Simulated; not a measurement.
# Timings for W3: PBE, RPA@PBE and more

W3 has 3 atoms, and is taken here with a charge of −1 and with spin multiplicity 2. A run at the RPA@PBE/def2-TZVPD level (129 basis functions) finished in 7.0 s, on 4 threads of an Arm Neoverse V2, building on an earlier run. Every run below took under five minutes.

Neighbour distances: W–W 2.25 to 2.32 Å. Single points, run with an electronic-structure code. Settings: def2-TZVPD (129 functions); unrestricted; no search from other starts; core potential; started from an earlier run. Each run used 4 threads of an Arm Neoverse V2.

| Method | Energy (hartree) | Correlation energy (hartree) | Wall time | Notes |
| --- | --- | --- | --- | --- |
| PBE-D4 | −201.31456 | – | 5.5 s | also forces |
| revPBE-D4 | −201.40747 | – | 6.0 s |  |
| r²SCAN-D4 | −201.24560 | – | 24 s |  |
| B3LYP-D4 | −201.20710 | – | 11 s |  |
| LC-ωPBE | −201.03575 | – | 13 s |  |
| ωB97M-V | −200.77898 | – | 62 s |  |
| RPA@PBE | −200.46920 | −1.72373 | 7.0 s | no frozen orbitals |

No ratio to PBE-D4 is drawn for the higher levels, since the runs differ in settings. The highest filled level lies above zero in at least one run, where the extra charge is then held only by the finite basis. ⟨S²⟩ of the unrestricted determinant reaches 2.03, against 0.75 for a pure spin state.

The RPA@PBE run was launched with `dft run in.yaml --threads 4 --pin off --events-out ev --progress --plain --max-ram 3916MiB`.

Each time is the wall time of a single run on a shared host, where other jobs can slow it. The program was a development build of December 2026, and later builds may differ in speed. Results belong to these settings; their convergence is not shown here.
